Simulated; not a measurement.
# Timings for MgGeH3: PBE, CCSDT(Q) and more

MgGeH3 has 5 atoms, and is taken here with a charge of +1 and with spin multiplicity 3, which need not be its ground state. A run at the CCSDT(Q)/cc-pVDZ level (60 basis functions) needed 17 s, on 1 thread of an AMD EPYC 7B13 (Zen 3).

Neighbour distances: Mg–Ge 2.66 Å, Ge–H 1.55 Å. Single points, computed with an electronic-structure code. Settings: cc-pVDZ (60 functions); unrestricted. Each one ran with 1 thread of an AMD EPYC 7B13 (Zen 3).

| Method | Energy (hartree) | Correlation energy (hartree) | Wall time | Notes |
| --- | --- | --- | --- | --- |
| PBE | −2278.03553 | – | 4.8 s |  |
| B97M-V | −2278.04690 | – | 8.0 s |  |
| r²SCAN | −2278.44753 | – | 4.4 s | also forces |
| HF | −2276.37135 | – | 0.97 s |  |
| B3LYP | −2278.55180 | – | 3.0 s |  |
| HSE06 | −2278.10957 | – | 3.2 s |  |
| PBE0 | −2278.11482 | – | 3.6 s | also forces |
| B2PLYP | −2277.94334 | – | 2.5 s | 19 frozen orbitals |
| RPA@PBE | −2276.58094 | −0.23609 | 6.5 s | 19 frozen orbitals |
| CCSD(T) | −2276.49620 | −0.12485 | 6.0 s | 19 frozen orbitals; also forces |
| CCSDT(Q) | −2276.49703 | −0.12567 | 17 s | 19 frozen orbitals |

No ratio to PBE is drawn for the higher levels, because of different settings or searches for a lower state. CCSDT(Q) lies 0.83 millihartree below CCSD(T).

The CCSDT(Q) run was launched with `dft run in.yaml --threads 1 --pin off --events-out ev --progress --plain --max-ram 2393MiB`.

Times are wall-clock times, each measured once on a shared host, where other jobs can slow it. The times of the program are those of a development build of December 2026. Unless noted, its times include a search for a lower state from other starts. Results belong to these settings; their convergence is not shown here.
